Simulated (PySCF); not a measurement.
# How long does B3LYP take for C15H14O4?

C15H14O4 (SMILES COc1c2c(cc3ccc(=O)oc13)C=CC(C)(C)O2) has 33 atoms, and is taken here as neutral and with spin multiplicity 1. An NMR calculation at the B3LYP/pcSseg-1 level (393 basis functions) finished in 13 min in PySCF, on 1 thread of an AMD EPYC 9R14 (Zen 4).

Neighbour distances: C–O 1.21 to 1.44 Å, C–C 1.33 to 1.54 Å, C–H 1.08 to 1.10 Å. NMR calculations, computed with PySCF 2.14.0 (with in-house routines). Settings: pcSseg-1 (393 functions); density fitting. Each one ran with 1 thread of an AMD EPYC 9R14 (Zen 4).

| Method | Mean C shielding (ppm) | Mean H shielding (ppm) | HOMO–LUMO gap (eV) | Wall time |
| --- | --- | --- | --- | --- |
| PBE | 68.4 | 27.78 | 2.80 | 8.3 min |
| B3LYP | 65.6 | 27.98 | 4.12 | 13 min |
| PBE0 | 71.7 | 27.82 | 4.47 | 6.3 min |

No ratio to PBE is drawn for B3LYP or PBE0, because of possibly different loads on the hosts. A busy host probably lengthened the runs of PBE, B3LYP and PBE0.

Times are wall-clock times, each measured once on a shared host, where other jobs can slow it. The results hold for the settings shown, and need not be converged.
